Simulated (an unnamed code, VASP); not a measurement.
The cost of calculations on Zr2Ti

The system is a crystal of composition Zr2Ti. A relaxation of cell and atoms at the r²SCAN level (3 atoms, 14×14×14 k mesh) took 6.4 min in the unnamed code, on 1 thread of an Arm Neoverse V2.

Starting cell: 3 atoms, space group Immm, edges of 3.107, 4.394 and 5.382 Å, angles of 114.1°, 106.8° and 90°, 21.21 Å³ per atom. Relaxation of cell and atoms, run with the unnamed code. Settings: plane waves to 500 eV with PAW; a 14×14×14 k mesh; no spin polarisation. r²SCAN took 6.4 min on 1 thread of an Arm Neoverse V2. Result: relaxed volume 21.26 Å³/atom, no gap.

Starting cell: 3 atoms, space group Immm, edges of 5.201 Å, angles of 146.5°, 120.8° and 69.8°, 21.89 Å³ per atom. Relaxation of cell and atoms, computed with VASP 6.6.1. Settings: plane waves to 500 eV with PAW (Ti_sv, Zr_sv); an 18×18×18 k mesh; no spin polarisation; PBE. Result: relaxed volume 21.82 Å³/atom, no gap.

A busy host probably lengthened the run of PBE.

The r²SCAN run was launched with:
    dft run input.yaml --threads 1 --pin off --max-ram 2560MiB --backend cpu --events-out ev --progress --plain --runs-dir out

Times are wall-clock times, each measured once on a shared host, where other jobs can slow it. The times of the unnamed code are those of a development build of December 2026. The results hold for the settings shown, and need not be converged.
